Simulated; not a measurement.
# How long does HSE06 take for LiNbO2?

The system is a crystal of composition LiNbO2. A run at the HSE06 level (8 atoms, 6×6×2 k mesh) needed 39 s, on 4 threads of an Arm Neoverse V2. Every run below took under a minute.

Cell: 8 atoms, space group P6_3/mmc, edges of 2.903, 2.903 and 10.435 Å, angles of 90°, 90° and 120°, 9.52 Å³ per atom. Single points with forces, stress and bands on a path, run with an electronic-structure code. Settings: no spin polarisation. Hardware for each run: 4 threads of an Arm Neoverse V2.
- PBE (plane waves to 420 eV with PAW; 12×12×4 mesh; also fields on a grid): 4.0 s; gap 1.66 eV, pressure 3.9 GPa, largest force 0.133 eV/Å
- r²SCAN (plane waves to 500 eV with PAW; 12×12×4 mesh): 5.8 s; gap 1.84 eV, pressure 0.0 GPa, largest force 0.000 eV/Å
- HSE06 (plane waves to 420 eV with PAW; 6×6×2 mesh; also fields on a grid): 39 s; gap 2.41 eV, pressure −3.6 GPa, largest force 0.359 eV/Å
- PBE0 (plane waves to 420 eV with PAW; 6×6×2 mesh; also fields on a grid): 37 s; gap 3.11 eV, pressure −3.4 GPa, largest force 0.346 eV/Å

No ratio to PBE is drawn for r²SCAN, HSE06 or PBE0, since the runs differ in settings.

Starting cell: 8 atoms, space group P6_3/mmc, edges of 2.920, 2.920 and 10.531 Å, angles of 90°, 90° and 120°, 9.72 Å³ per atom. Relaxations of cell and atoms, computed with an electronic-structure code. Settings: a 12×12×2 k mesh; no spin polarisation. Each one ran with 4 threads of an Arm Neoverse V2.
- PBEsol (plane waves to 420 eV with PAW; also fields on a grid): 12 s; relaxed volume 9.41 Å³/atom, gap 1.66 eV
- r²SCAN (plane waves to 500 eV with PAW): 16 s; relaxed volume 9.52 Å³/atom, gap 1.84 eV

No ratio is drawn from the two times, since the runs differ in settings.

The HSE06 run was launched with `dft run input.yaml --threads 4 --pin off --max-ram 6451MiB --backend cpu --events-out ev --progress --plain --runs-dir out`.

Each time is the wall time of a single run on a shared host, where other jobs can slow it. The program was a development build of December 2026, and later builds may differ in speed. Gaps are read on the k mesh, which can miss the band edges. Results belong to these settings; their convergence is not shown here.
